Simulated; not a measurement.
What HF and r²SCAN cost for C4H4F4O

C4H4F4O (SMILES FC(F)(F)C1(F)COC1) has 13 atoms, and is taken here as neutral and with spin multiplicity 1. A run at the r²SCAN-D4/def2-SVP level (146 basis functions) needed 6.6 s, on 2 threads of an Intel Xeon at 2.5 GHz (Skylake/Cascade Lake). Every run below took under ten seconds.

Neighbour distances: C–F 1.34 to 1.37 Å, C–O 1.43 Å, C–C 1.53 Å, C–H 1.09 Å. Single points, computed with an electronic-structure code. Each run used 2 threads of an Intel Xeon at 2.5 GHz (Skylake/Cascade Lake).

Method     Basis                     Energy (hartree)  HOMO–LUMO gap (eV)  Wall time  Notes
r²SCAN-D4  def2-SVP (146 functions)  −628.62092        7.06                6.6 s      no search from other starts
HF         STO-3G (49 functions)     −617.93803        –                   1.1 s

No ratio is drawn from the two times, since the runs differ in settings.

The r²SCAN-D4/def2-SVP run was launched with:
    dft run input.yaml --threads 2 --pin off --max-ram 5220MiB --events-out events.jsonl --progress --plain --runs-dir runs

Each time is the wall time of a single run on a host shared with other jobs, which makes it rough. The times of the program are those of a development build of December 2026. Unless noted, its times include a search for a lower state from other starts. Results belong to these settings; their convergence is not shown here.
